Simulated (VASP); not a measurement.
# How long does r²SCAN take for K3CO?

The system is a crystal of composition K3CO. A run at the r²SCAN level (5 atoms, 8×8×8 k mesh) finished in 7.0 min in VASP, with 1 MPI rank on an AMD EPYC (Zen 5). Every run below took under ten minutes.

Cell: 5 atoms, space group Pm-3m, edges of 5.231 Å, angles of 90°, 28.63 Å³ per atom. Single points, run with VASP 6.6.1. Settings: plane waves to 520 eV with PAW (C, K_sv, O); an 8×8×8 k mesh; no spin polarisation. Each run used 1 MPI rank on an AMD EPYC (Zen 5).

| Method | Gap (eV) | Pressure (GPa) | Wall time | Notes |
| --- | --- | --- | --- | --- |
| PBE | none | −0.4 | 3.0 min | also fields on a grid |
| r²SCAN | none | −1.2 | 7.0 min |  |

No ratio is drawn from the two times, since the runs differ in settings. The time of r²SCAN includes a first step with PBE, which took 2.1 min.

Each step of the r²SCAN run was launched with `mpirun -np 1 vasp_std > vasp.out`.

Times are wall-clock times, each measured once on a host shared with other jobs, which makes it rough. Results belong to these settings; their convergence is not shown here.
